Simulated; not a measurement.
# What PBE and PBE0 cost for Hg3TeBr4

Hg3TeBr4 has 8 atoms, and is taken here as neutral and with spin multiplicity 3, which need not be its ground state. A run at the PBE0-D4/def2-SVP level (250 basis functions) took 44 s, on 6 threads of an Intel Xeon at 2.7 GHz.

Neighbour distances: Hg–Te 2.68 to 3.30 Å, Hg–Br 2.46 to 2.49 Å. Single points, computed with an electronic-structure code. Settings: def2-SVP (250 functions); unrestricted; no search from other starts; core potential. Hardware for each run: 6 threads of an Intel Xeon at 2.7 GHz.
- PBE-D4 (started from an earlier run): 13 s; energy −11022.55560 hartree
- r²SCAN-D4 (started from an earlier run): 23 s; energy −11024.26622 hartree
- PBE0-D4: 44 s; energy −11022.79639 hartree

No ratio to PBE-D4 is drawn for r²SCAN-D4 or PBE0-D4, because of different settings or a start from an earlier run.

The PBE0-D4 run was launched with `dft run in.yaml --threads 6 --pin off --events-out ev --progress --plain --max-ram 7833MiB`.

Each time is the wall time of a single run on a host shared with other jobs, which makes it rough. The times of the program are those of a development build of December 2026. Results belong to these settings; their convergence is not shown here.
